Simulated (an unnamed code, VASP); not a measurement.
# Timings for ZnSnI6: r²SCAN

The system is a crystal of composition ZnSnI6. A relaxation of cell and atoms at the r²SCAN+rVV10 level (8 atoms, 4×4×4 k mesh) finished in 96 min in VASP, with 1 MPI rank on an AMD EPYC (Zen 5).

Starting cell: 8 atoms, space group R-3, edges of 7.625 Å, angles of 55.4°, 35.01 Å³ per atom. Relaxation of cell and atoms, computed with VASP 6.6.1. Settings: plane waves to 550 eV with PAW (I, Sn_d, Zn); a 4×4×4 k mesh; no spin polarisation. r²SCAN+rVV10 took 96 min with 1 MPI rank on an AMD EPYC (Zen 5). Result: relaxed volume 35.70 Å³/atom, gap 0.35 eV.

The time of r²SCAN+rVV10 includes a first relaxation with PBE, which took 30 min.

Starting cell: 8 atoms, space group R-3, edges of 7.132 Å, angles of 98°, 43.87 Å³ per atom. Relaxation of cell and atoms, computed with the unnamed code. Settings: plane waves to 420 eV with PAW; a 4×4×4 k mesh; no spin polarisation; PBEsol. Result: relaxed volume 35.01 Å³/atom, gap 0.10 eV.

Each step of the r²SCAN+rVV10 run was launched with `mpirun -np 1 vasp_std > vasp.out`.

Times are wall-clock times, each measured once on a host shared with other jobs, which makes it rough. Gaps are read on the k mesh, which can miss the band edges. Results belong to these settings; their convergence is not shown here.
